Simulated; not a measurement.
# LiAl15HO24: results and run times by method

The system is a supercell of composition LiAl15HO24 with a charge of +1 per cell. A run at the HSE06 level (41 atoms, 1×1×1 shifted k mesh) took 19 s, on 8 threads of an AMD EPYC 9R45 (Zen 5), building on an earlier run.

Cell: 41 atoms, edges of 5.181, 10.361 and 10.361 Å, angles of 55.3°, 8.54 Å³ per atom. Single points with forces, run with an electronic-structure code. Settings: a 1×1×1 shifted k mesh; no spin polarisation. Each run used 8 threads of an AMD EPYC 9R45 (Zen 5).

| Method | Basis | Gap (eV) | Largest force (eV/Å) | Wall time | Notes |
| --- | --- | --- | --- | --- | --- |
| PBE | PAW (an earlier set), 550 eV | 0.03 | 0.020 | 1.6 s |  |
| r²SCAN | PAW (an earlier set), 500 eV | 0.06 | 0.360 | 2.5 s |  |
| HSE06 | PAW (an earlier set), 420 eV | 0.50 | 0.513 | 19 s | started from an earlier run; also populations and analysis of states |

No ratio to PBE is drawn for r²SCAN or HSE06, since the runs differ in settings. At one k point in this cell, the results of HSE06 may be off.

The HSE06 run was launched with `dft run input.yaml --threads 8 --pin off --max-ram 18841MiB --backend cpu --events-out ev --progress --plain --runs-dir out`.

Each time is the wall time of a single run on a host shared with other jobs, which makes it rough. The times of the program are those of a development build of December 2026. Gaps lie between the cell's highest filled and lowest empty level on the k mesh. The 1×1×1 mesh is coarse, and a denser one would cost more. The results hold for the settings shown, and need not be converged.
